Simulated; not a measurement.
Timings for TiCrP2: LDA, HSE06 and more

The system is a crystal of composition TiCrP2. A run at the HSE06 level (4 atoms, 6×6×4 k mesh) finished in 2.5 min, on one NVIDIA H100 GPU and 2 threads of an AMD EPYC 7R13 (Zen 3). Every run below took under ten minutes.

Cell: 4 atoms, space group P-3m1, edges of 3.453, 3.453 and 5.748 Å, angles of 90°, 90° and 120°, 14.84 Å³ per atom. Single points with forces and stress, run with an electronic-structure code. Settings: spin-polarised.

Method  Basis              k mesh  Gap (eV)  Pressure (GPa)  Largest force (eV/Å)  Net moment (μB)  Wall time  Hardware                                            Notes
LDA     all-electron LAPW  9×9×5   none      −9.8            0.156                 2.06             39 s       4 threads, Arm Neoverse V2                          also bands on a path
PBEsol  all-electron LAPW  9×9×5   none      −4.8            0.076                 2.37             20 s       4 threads, Arm Neoverse V2                          also bands on a path
r²SCAN  PAW, 500 eV        9×9×5   none      2.9             0.258                 2.73             35 s       2 threads, Arm Neoverse V1                          also bands on a path
HSE06   PAW, 420 eV        6×6×4   none      3.9             0.559                 3.37             2.5 min    1 × NVIDIA H100 + 2 threads, AMD EPYC 7R13 (Zen 3)  also bands on a path
PBE0    PAW, 420 eV        6×6×4   none      2.4             0.358                 2.54             74 s       1 × NVIDIA H100 + 2 threads, AMD EPYC 7R13 (Zen 3)

No ratio to LDA is drawn for r²SCAN, HSE06 or PBE0, since the runs differ in hardware and settings.

The starting cell is the same as above. Relaxations of cell and atoms, run with an electronic-structure code. Settings: spin-polarised.

Method  Basis        k mesh   Relaxed volume (Å³/atom)  Gap (eV)  Net moment (μB)  Wall time  Hardware                                                Notes
PBEsol  PAW, 420 eV  9×9×5    13.21                     none      0.00             52 s       2 threads, Intel Xeon Platinum 8488C (Sapphire Rapids)
r²SCAN  PAW, 500 eV  15×15×8  15.19                     none      2.84             9.5 min    1 thread, Arm Neoverse V1                               also populations

No ratio is drawn from the two times, since the runs differ in hardware and settings.

The r²SCAN (relaxation) run was launched with:
    dft run input.yaml --threads 1 --pin off --max-ram 2560MiB --backend cpu --events-out ev --progress --plain --runs-dir out

Times are wall-clock times, each measured once on a host shared with other jobs, which makes it rough. Other jobs may have used the GPU too. The program was a development build of December 2026, and later builds may differ in speed. With spin, its times can include a search for a lower state. Some runs may not have reached the lowest state. The results hold for the settings shown, and need not be converged.
